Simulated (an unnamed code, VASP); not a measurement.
# Timings for GeBr4: PBEsol, PBE0 and more

The system is a crystal of composition GeBr4. A run at the PBE0 level (20 atoms, 2×4×2 k mesh) needed 6.8 min in the unnamed code, on 6 threads of an Arm Neoverse V2.

Cell: 20 atoms, space group P2_1/c, edges of 10.492, 6.899 and 10.629 Å, angles of 90°, 102.8° and 90°, 37.51 Å³ per atom. Single points with forces, stress, DOS, Bader charges, populations and fields on a grid, run with the unnamed code. Settings: no spin polarisation. Each one ran with 6 threads of an Arm Neoverse V2.

| Method | Basis | k mesh | Gap (eV) | Pressure (GPa) | Largest force (eV/Å) | Wall time | Notes |
| --- | --- | --- | --- | --- | --- | --- | --- |
| r²SCAN | PAW (an earlier set), 500 eV | 4×4×4 | 3.44 | 0.0 | 0.005 | 3.0 min | also bands on a path |
| PBE0 | PAW (an earlier set), 420 eV | 2×4×2 | 5.01 | 0.2 | 0.121 | 6.8 min |  |

No cost ratio is given, since the runs differ in settings.

Starting cell: 20 atoms, space group P2_1/c, edges of 10.183, 6.779 and 10.292 Å, angles of 90°, 102.5° and 90°, 34.68 Å³ per atom. Relaxation of cell and atoms, run with the unnamed code. Settings: plane waves to 500 eV with PAW (an earlier set); a 4×4×2 k mesh; no spin polarisation. r²SCAN took 3.8 min on 6 threads of an Arm Neoverse V2. Result: relaxed volume 37.51 Å³/atom, gap 3.44 eV.

Another cell: 20 atoms, space group P2_1/c, edges of 10.547, 6.776 and 10.758 Å, angles of 90°, 103.6° and 90°, 37.37 Å³ per atom. Single point with forces and stress, run with VASP 6.6.1. Settings: plane waves to 520 eV with PAW (Br, Ge_d); a 3×4×3 k mesh; no spin polarisation; PBEsol. Result: gap 2.90 eV, pressure 0.0 GPa, largest force 0.013 eV/Å.

The PBE0 run was launched with `dft run input.yaml --threads 6 --pin off --max-ram 14336MiB --backend cpu --events-out ev --progress --plain --runs-dir out`.

Times are wall-clock times, each measured once on a shared host, where other jobs can slow it. The times of the unnamed code are those of a development build of December 2026. Gaps are read on the k mesh, which can miss the band edges. The results hold for the settings shown, and need not be converged.
